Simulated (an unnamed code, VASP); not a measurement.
Ca3Zr at 2 levels of theory: results, times and hardware

The system is a crystal of composition Ca3Zr. A run at the r²SCAN level (4 atoms, 8×8×8 k mesh) finished in 5.7 min in VASP, with 1 MPI rank on an AMD EPYC (Zen 5).

Starting cell: 4 atoms, space group Pm-3m, edges of 5.148 Å, angles of 90°, 34.10 Å³ per atom. Relaxation of cell and atoms, run with the unnamed code. Settings: plane waves to 420 eV with PAW; a 10×10×10 k mesh; no spin polarisation; PBE. Result: relaxed volume 34.39 Å³/atom, no gap.

Another cell: 4 atoms, space group Pm-3m, edges of 5.208 Å, angles of 90°, 35.31 Å³ per atom. Single point, run with VASP 6.6.1. Settings: plane waves to 550 eV with PAW (Ca_sv, Zr_sv); an 8×8×8 k mesh; no spin polarisation. r²SCAN took 5.7 min with 1 MPI rank on an AMD EPYC (Zen 5). Result: no gap, pressure 0.1 GPa.

The time of r²SCAN includes a first step with PBE, which took 85 s.

Each step of the r²SCAN run was launched with:
    mpirun -np 1 vasp_std > vasp.out

Times are wall-clock times, each measured once on a host shared with other jobs, which makes it rough. Results belong to these settings; their convergence is not shown here.
